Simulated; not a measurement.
C4H3BrOSe at 3 levels of theory: results, times and hardware

C4H3BrOSe (SMILES Oc1[se]ccc1Br) has 10 atoms, and is taken here as neutral and with spin multiplicity 1. A run at the CCSD(T)/def2-SVP level (149 basis functions) finished in 90 s, on 2 threads of an Arm Neoverse V1.

Neighbour distances include: C–Br 1.88 Å, C–Se 1.87 Å, C–O 1.33 Å, C–C 1.36 to 1.43 Å. Single points, run with an electronic-structure code. Each run used 2 threads of an Arm Neoverse V1.

Method   Basis                       Energy (hartree)  Correlation energy (hartree)  Wall time  Notes
MP2      def2-TZVPP (293 functions)  −5201.80574       −1.41876                      20 s       23 frozen orbitals
CCSD(T)  def2-SVP (149 functions)    −5200.74041       −1.23241                      90 s       23 frozen orbitals

No ratio is drawn from the two times, since the runs differ in settings.

Another geometry was used too. Neighbour distances include: C–Br 1.91 Å, C–Se 1.87 Å, C–O 1.34 Å, C–C 1.35 to 1.42 Å. Single point, computed with an electronic-structure code. Settings: def2-SVP (149 functions); no search from other starts. r²SCAN-D4 took 3.9 s on 2 threads of an Arm Neoverse V1. Result: energy −5204.22745 hartree, HOMO–LUMO gap 4.12 eV.

The CCSD(T)/def2-SVP run was launched with:
    dft run input.yaml --threads 2 --pin off --max-ram 5220MiB --events-out events.jsonl --progress --plain --runs-dir runs

Times are wall-clock times, each measured once on a host shared with other jobs, which makes it rough. The times of the program are those of a development build of December 2026. Unless noted, its times include a search for a lower state from other starts. Results belong to these settings; their convergence is not shown here.
